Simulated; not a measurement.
# What PBE and r²SCAN cost for GdSi3

The system is a crystal of composition GdSi3. A run at the r²SCAN level (8 atoms, 8×8×4 k mesh) needed 56 s, on 2 threads of an Arm Neoverse V1. Every run below took under five minutes.

Cell: 8 atoms, space group Pm-3m, edges of 4.140, 4.140 and 8.280 Å, angles of 90°, 17.74 Å³ per atom. Single points with forces, stress, populations and fields on a grid, run with an electronic-structure code. Settings: an 8×8×4 k mesh; spin-polarised. Hardware for each run: 2 threads of an Arm Neoverse V1.

| Method | Basis | Gap (eV) | Pressure (GPa) | Wall time | Notes |
| --- | --- | --- | --- | --- | --- |
| PBE | PAW, 420 eV | none | 0.0 | 2.1 min | started from an earlier run; also bands on a path, DOS and Bader charges |
| r²SCAN | PAW, 500 eV | none | 0.1 | 56 s |  |

No ratio is drawn from the two times, since the runs differ in settings.

The r²SCAN run was launched with `dft run input.yaml --threads 2 --pin off --max-ram 2662MiB --backend cpu --events-out ev --progress --plain --runs-dir out`.

Each time is the wall time of a single run on a shared host, where other jobs can slow it. The program was a development build of December 2026, and later builds may differ in speed. With spin, its times can include a search for a lower state. The results hold for the settings shown, and need not be converged.
